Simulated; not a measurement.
# What PBE and CCSD(T) cost for CH2I

CH2I has 4 atoms, and is taken here with a charge of −1 and with spin multiplicity 1. A run at the CCSD(T)/def2-TZVPPD level (130 basis functions) took 49 s, on 2 threads of an AMD EPYC 7571. Every run below took under a minute.

Neighbour distances: C–I 2.06 Å, I–H 2.01 Å, C–H 1.12 Å. Single points, run with an electronic-structure code. Settings: def2-TZVPPD (130 functions); core potential. Hardware for each run: 2 threads of an AMD EPYC 7571.

| Method | Energy (hartree) | Correlation energy (hartree) | HOMO–LUMO gap (eV) | Wall time | Notes |
| --- | --- | --- | --- | --- | --- |
| PBE-D4 | −336.81259 | – | – | 3.2 s |  |
| r²SCAN-D4 | −336.95809 | – | – | 6.0 s |  |
| B3LYP-D4 | −336.97127 | – | – | 4.2 s |  |
| PBE0-D4 | −336.82544 | – | 2.82 | 3.3 s |  |
| ωB97M-V | −336.80934 | – | – | 13 s |  |
| CCSD(T) | −336.21106 | −0.72916 | – | 49 s | 5 frozen orbitals |

On like hardware and at like settings, r²SCAN-D4 took about 1.9 times as long as PBE-D4, ωB97M-V about 4.0 times and CCSD(T) about 15 times. The highest filled level lies above zero in at least one run, where the extra charge is then held only by the finite basis.

The CCSD(T) run was launched with `dft run in.yaml --threads 2 --pin off --events-out ev --progress --plain --max-ram 4352MiB`.

Each time is the wall time of a single run on a host shared with other jobs, which makes it rough. The times of the program are those of a development build of December 2026. Unless noted, its times include a search for a lower state from other starts. Results belong to these settings; their convergence is not shown here.
